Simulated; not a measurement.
# The cost of calculations on LiGaNO

LiGaNO has 4 atoms, and is taken here with a charge of +1 and with spin multiplicity 1. A run at the r²SCAN-D4/def2-SVP level (69 basis functions) took 19 s, on 1 thread of an Intel Xeon at 2.5 GHz (Skylake/Cascade Lake).

Neighbour distances: Ga–O 2.03 Å, N–O 1.25 Å, Li–N 1.81 Å. Single points, run with an electronic-structure code. Each run used 1 thread of an Intel Xeon at 2.5 GHz (Skylake/Cascade Lake).
- r²SCAN-D4 (def2-SVP, 69 functions; no search from other starts): 19 s; energy −2061.61651 hartree
- HF (STO-3G, 33 functions): 16 s; energy −2035.54163 hartree

No cost ratio is given, since the runs differ in settings. A busy host probably lengthened the run of HF/STO-3G.

The r²SCAN-D4/def2-SVP run was launched with `dft run input.yaml --threads 1 --pin off --max-ram 2610MiB --events-out events.jsonl --progress --plain --runs-dir runs`.

Times are wall-clock times, each measured once on a shared host, where other jobs can slow it. The program was a development build of December 2026, and later builds may differ in speed. Unless noted, its times include a search for a lower state from other starts. The results hold for the settings shown, and need not be converged.
